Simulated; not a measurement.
# What r²SCAN and CCSD(T) cost for C5H8OSi

C5H8OSi (SMILES Cc1cocc1[SiH3]) has 15 atoms, and is taken here as neutral and with spin multiplicity 1. A run at the CCSD(T)/def2-SVP level (142 basis functions) finished in 15 s, on 2 threads of an Intel Xeon 6975P-C (Granite Rapids). Every run below took under a minute.

Neighbour distances include: Si–C 1.86 Å, C–O 1.35 to 1.36 Å, C–C 1.37 to 1.49 Å, Si–H 1.49 to 1.50 Å. Single points, run with an electronic-structure code. Hardware for each run: 2 threads of an Intel Xeon 6975P-C (Granite Rapids).
- MP2 (def2-TZVPP, 340 functions; 11 frozen orbitals): 11 s; energy −559.04375 hartree, correlation energy −1.16645 hartree
- CCSD(T) (def2-SVP, 142 functions; 11 frozen orbitals): 15 s; energy −558.51913 hartree, correlation energy −1.04524 hartree

No ratio is drawn from the two times, since the runs differ in settings.

Another geometry was used too. Neighbour distances include: Si–C 1.87 Å, C–O 1.34 to 1.35 Å, C–C 1.36 to 1.49 Å, Si–H 1.46 to 1.47 Å. Single point, run with an electronic-structure code. Settings: def2-SVP (142 functions); no search from other starts. r²SCAN-D4 took 1.8 s on 2 threads of an Intel Xeon 6975P-C (Granite Rapids). Result: energy −559.56769 hartree, HOMO–LUMO gap 5.19 eV.

The CCSD(T)/def2-SVP run was launched with `dft run input.yaml --threads 2 --pin off --max-ram 5220MiB --events-out events.jsonl --progress --plain --runs-dir runs`.

Each time is the wall time of a single run on a shared host, where other jobs can slow it. The times of the program are those of a development build of December 2026. Unless noted, its times include a search for a lower state from other starts. Results belong to these settings; their convergence is not shown here.
